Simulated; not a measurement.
The cost of calculations on AuSnCl3

The system is a crystal of composition AuSnCl3. A run at the HSE06 level (5 atoms, 3×3×3 k mesh) needed 7.5 min, on 1 thread of an Intel Xeon 6975P-C (Granite Rapids). Every run below took under ten minutes.

Cell: 5 atoms, space group R3m, edges of 5.705 Å, angles of 85.4°, 36.80 Å³ per atom. Single points with forces, stress, bands on a path, DOS and populations, run with an electronic-structure code. Settings: plane waves to 420 eV with PAW; no spin polarisation. Each one ran with 1 thread of an Intel Xeon 6975P-C (Granite Rapids).

Method  k mesh  Gap (eV)  Pressure (GPa)  Largest force (eV/Å)  Wall time  Notes
PBE     6×6×6   1.79      0.0             0.005                 76 s       also Bader charges and fields on a grid
HSE06   3×3×3   3.19      −0.6            0.345                 7.5 min

No ratio is drawn from the two times, since the runs differ in settings.

The HSE06 run was launched with:
    dft run input.yaml --threads 1 --pin off --max-ram 2560MiB --backend cpu --events-out ev --progress --plain --runs-dir out

Times are wall-clock times, each measured once on a shared host, where other jobs can slow it. The program was a development build of December 2026, and later builds may differ in speed. Gaps are read on the k mesh, which can miss the band edges. Results belong to these settings; their convergence is not shown here.
